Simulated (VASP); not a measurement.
# Mg9Zn7O16: results and run times by method

The system is a periodic cell of composition Mg9Zn7O16. A run at the HSE06 level (64 atoms, 1×1×1 k mesh) needed 9.9 min in VASP, on one NVIDIA H100 GPU and 1 MPI rank on an AMD EPYC 7R13 (Zen 3).

Cell: 64 atoms, space group P1, edges of 8.475 Å, angles of 90°, 9.51 Å³ per atom. Single points with forces and stress, computed with VASP 6.6.1. Settings: plane waves to 520 eV with PAW (Mg, O, Zn); no spin polarisation.
- PBEsol (1×1×1 shifted mesh; symmetry off): 23 min with 1 MPI rank on an Intel Xeon 6975P-C (Granite Rapids); gap 3.56 eV, pressure 0.2 GPa, largest force 0.098 eV/Å
- HSE06 (1×1×1 mesh; PRECFOCK = Fast): 9.9 min on one NVIDIA H100 GPU and 1 MPI rank on an AMD EPYC 7R13 (Zen 3); gap 4.28 eV, pressure −0.1 GPa, largest force 0.155 eV/Å

No cost ratio is given, since the runs differ in hardware and settings. The time of HSE06 includes a first step with PBE, which took 1.9 min.

Each step of the HSE06 run was launched with `mpirun -np 1 vasp_gam > vasp.out`.

Times are wall-clock times, each measured once on a shared host, where other jobs can slow it. Other jobs may have used the GPU too. Gaps are read on the k mesh, which can miss the band edges. The 1×1×1 mesh is coarse, and a denser one would cost more. Results belong to these settings; their convergence is not shown here.
